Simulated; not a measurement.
C6H5Cl3Ge: results and run times by method

C6H5Cl3Ge (SMILES [Cl][Ge]([Cl])([Cl])[c]1ccccc1) has 15 atoms, and is taken here as neutral and with spin multiplicity 1. A run at the CCSD(T)/def2-TZVPP level (430 basis functions) finished in 41 s, on one NVIDIA H100 GPU and 4 threads of an AMD EPYC 7R13 (Zen 3).

Neighbour distances: Ge–Cl 2.14 Å, Ge–C 1.92 Å, C–C 1.39 Å, C–H 1.08 Å. Single points, run with an electronic-structure code. Each one ran with one NVIDIA H100 GPU and 4 threads of an AMD EPYC 7R13 (Zen 3).

Method     Basis                       Energy (hartree)  Correlation energy (hartree)  HOMO–LUMO gap (eV)  Dipole (D)  Wall time  Notes
LDA        def2-TZVPP (430 functions)  −3679.78710       –                             4.75                –           16 s
revPBE-D4  def2-TZVPP (430 functions)  −3689.10049       –                             4.80                –           12 s
B97M-V     def2-TZVPP (430 functions)  −3688.80096       –                             5.14                –           10 s
r²SCAN     def2-TZVPP (430 functions)  −3689.29447       –                             –                   3.60        18 s       also forces
HSE06-D4   def2-TZVPP (430 functions)  −3688.51594       –                             5.85                –           12 s
LC-ωPBE    def2-TZVPP (430 functions)  −3688.69190       –                             11.20               –           11 s
PBE0-D4    def2-TZVPP (430 functions)  −3688.55215       –                             6.62                –           12 s
B2PLYP     def2-TZVPP (430 functions)  −3688.56578       –                             –                   –           12 s       30 frozen orbitals
MP2        def2-QZVPP (791 functions)  −3686.47730       −2.12794                      –                   –           14 s       30 frozen orbitals
RPA@PBE    def2-TZVPP (430 functions)  −3686.90040       −2.75443                      –                   –           7.0 s      30 frozen orbitals
CCSD(T)    def2-TZVPP (430 functions)  −3686.15249       −1.89150                      –                   –           41 s       30 frozen orbitals

No ratio to LDA/def2-TZVPP is drawn for the higher levels, because of different settings or a GPU on a shared host. A busy host probably lengthened several of these runs.

The CCSD(T)/def2-TZVPP run was launched with:
    dft run in.yaml --threads 4 --pin off --events-out ev --progress --plain --max-ram 66560MiB --backend cuda --devices 0, --max-vram 37GiB

Times are wall-clock times, each measured once on a shared host, where other jobs can slow it. Other jobs may have used the GPU too. The program was a development build of December 2026, and later builds may differ in speed. Unless noted, its times include a search for a lower state from other starts. Results belong to these settings; their convergence is not shown here.
